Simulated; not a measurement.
# How long does CCSD(T) take for C4H5FOSi?

C4H5FOSi (SMILES O[Si]1(F)C=CC=C1) has 12 atoms, and is taken here as neutral and with spin multiplicity 1. A run at the CCSD(T)/def2-SVP level (127 basis functions) needed 61 s, on 2 threads of an AMD EPYC (Zen 3).

Neighbour distances include: Si–F 1.63 Å, Si–O 1.67 Å, Si–C 1.88 Å, C–C 1.36 to 1.50 Å. Single points, run with an electronic-structure code. Each run used 2 threads of an AMD EPYC (Zen 3).

| Method | Basis | Energy (hartree) | Correlation energy (hartree) | Wall time | Notes |
| --- | --- | --- | --- | --- | --- |
| MP2 | def2-TZVPP (298 functions) | −619.08374 | −1.22699 | 32 s | 11 frozen orbitals |
| CCSD(T) | def2-SVP (127 functions) | −618.40184 | −1.05266 | 61 s | 11 frozen orbitals |

No cost ratio is given, since the runs differ in settings.

Another geometry was used too. Neighbour distances include: Si–F 1.61 Å, Si–O 1.62 Å, Si–C 1.89 Å, C–C 1.34 to 1.46 Å. Single point, computed with an electronic-structure code. Settings: def2-SVP (127 functions); no search from other starts. r²SCAN-D4 took 5.7 s on 2 threads of an AMD EPYC (Zen 3). Result: energy −619.52498 hartree, HOMO–LUMO gap 3.26 eV.

The CCSD(T)/def2-SVP run was launched with `dft run input.yaml --threads 2 --pin off --max-ram 5220MiB --events-out events.jsonl --progress --plain --runs-dir runs`.

Each time is the wall time of a single run on a host shared with other jobs, which makes it rough. The times of the program are those of a development build of December 2026. Unless noted, its times include a search for a lower state from other starts. The results hold for the settings shown, and need not be converged.
